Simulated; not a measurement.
# What PBE and HSE06 cost for Ga16AlN15

The system is a supercell of composition Ga16AlN15 with a charge of −1 per cell. A run at the HSE06 level (32 atoms, 1×1×1 shifted k mesh) took 1.9 min, on 8 threads of an Arm Neoverse V1, building on an earlier run.

Cell: 32 atoms, edges of 6.437, 6.437 and 10.487 Å, angles of 90°, 90° and 120°, 11.76 Å³ per atom. Single points with forces, run with an electronic-structure code. Settings: a 1×1×1 shifted k mesh; spin-polarised; total moment held. Each run used 8 threads of an Arm Neoverse V1.
- LDA (plane waves to 420 eV with PAW (an earlier set)): 6.0 s; gap 0.37 eV, largest force 0.120 eV/Å, net moment 1.00 μB
- PBE (plane waves to 550 eV with PAW (an earlier set)): 9.3 s; gap 0.55 eV, largest force 0.026 eV/Å, net moment 1.00 μB
- r²SCAN (plane waves to 500 eV with PAW (an earlier set)): 13 s; gap 0.93 eV, largest force 0.145 eV/Å, net moment 1.00 μB
- HSE06 (plane waves to 420 eV with PAW (an earlier set); started from an earlier run; also populations, field gradients and analysis of states): 1.9 min; gap 1.59 eV, largest force 0.154 eV/Å, net moment 1.00 μB

No ratio to PBE is drawn for r²SCAN or HSE06, since the runs differ in settings. The gap is 1.22 eV wider with HSE06 than with LDA. At one k point in this cell, the results of HSE06 may be off.

The HSE06 run was launched with `dft run input.yaml --threads 8 --pin off --max-ram 18841MiB --backend cpu --events-out ev --progress --plain --runs-dir out`.

Each time is the wall time of a single run on a shared host, where other jobs can slow it. The times of the program are those of a development build of December 2026. With spin, its times can include a search for a lower state. Gaps lie between the cell's highest filled and lowest empty level on the k mesh. The 1×1×1 mesh is coarse, and a denser one would cost more. The results hold for the settings shown, and need not be converged.
